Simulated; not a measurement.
# What r²SCAN and HSE06 cost for MnGa95N96

The system is a supercell of composition MnGa95N96 with a charge of −1 per cell. A run at the HSE06 level (192 atoms, 1×1×1 shifted k mesh) needed 11 min, on one NVIDIA GB300 GPU and 8 threads of an Arm Neoverse V2.

Cell: 192 atoms, edges of 12.731, 16.538 and 10.371 Å, angles of 90°, 11.37 Å³ per atom. Single points with forces, populations and analysis of states, run with an electronic-structure code. Settings: a 1×1×1 shifted k mesh; spin-polarised; symmetry off. Each run used one NVIDIA GB300 GPU and 8 threads of an Arm Neoverse V2.
- r²SCAN (plane waves to 500 eV with PAW): 39 s; gap 1.58 eV, largest force 0.377 eV/Å, net moment 5.00 μB
- HSE06 (plane waves to 420 eV with PAW): 11 min; gap 2.80 eV, largest force 0.552 eV/Å, net moment 5.00 μB

No cost ratio is given, since the runs differ in settings.

The HSE06 run was launched with `dft run in.yaml --threads 8 --pin off --max-ram 118750MiB --runs-dir r --events-out ev --progress --plain --backend cuda --devices 0,`.

Times are wall-clock times, each measured once on a shared host, where other jobs can slow it. Other jobs may have used the GPU too. The times of the program are those of a development build of December 2026. With spin, its times can include a search for a lower state. Gaps lie between the cell's highest filled and lowest empty level on the k mesh. Results belong to these settings; their convergence is not shown here.
